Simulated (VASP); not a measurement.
# The cost of calculations on LuNi5

The system is a crystal of composition LuNi5. A run at the r²SCAN level (6 atoms, 9×9×8 k mesh) finished in 36 min in VASP, with 1 MPI rank on an AMD EPYC (Zen 5).

Cell: 6 atoms, space group P6/mmm, edges of 4.834, 4.834 and 3.969 Å, angles of 90°, 90° and 120°, 13.39 Å³ per atom. Single points with forces, stress and populations, run with VASP 6.6.1. Settings: spin-polarised.

| Method | Basis | k mesh | Gap (eV) | Pressure (GPa) | Net moment (μB) | Wall time | Hardware |
| --- | --- | --- | --- | --- | --- | --- | --- |
| PBE | PAW (Lu, Ni), 520 eV | 7×7×7 | none | −0.2 | 1.46 | 3.2 min | 1 MPI rank, Intel Xeon 6975P-C (Granite Rapids) |
| PBEsol | PAW (Lu, Ni), 600 eV | 9×9×8 | none | −7.8 | 1.55 | 8.5 min | 1 MPI rank, AMD EPYC (Zen 5) |
| r²SCAN | PAW (Lu, Ni), 660 eV | 9×9×8 | none | −5.5 | 1.84 | 36 min | 1 MPI rank, AMD EPYC (Zen 5) |

No ratio to PBE is drawn for r²SCAN, since the runs differ in hardware and settings. The time of r²SCAN includes a first step with PBE, which took 11 min.

Each step of the r²SCAN run was launched with `mpirun -np 1 vasp_std > vasp.out`.

Each time is the wall time of a single run on a host shared with other jobs, which makes it rough. Results belong to these settings; their convergence is not shown here.
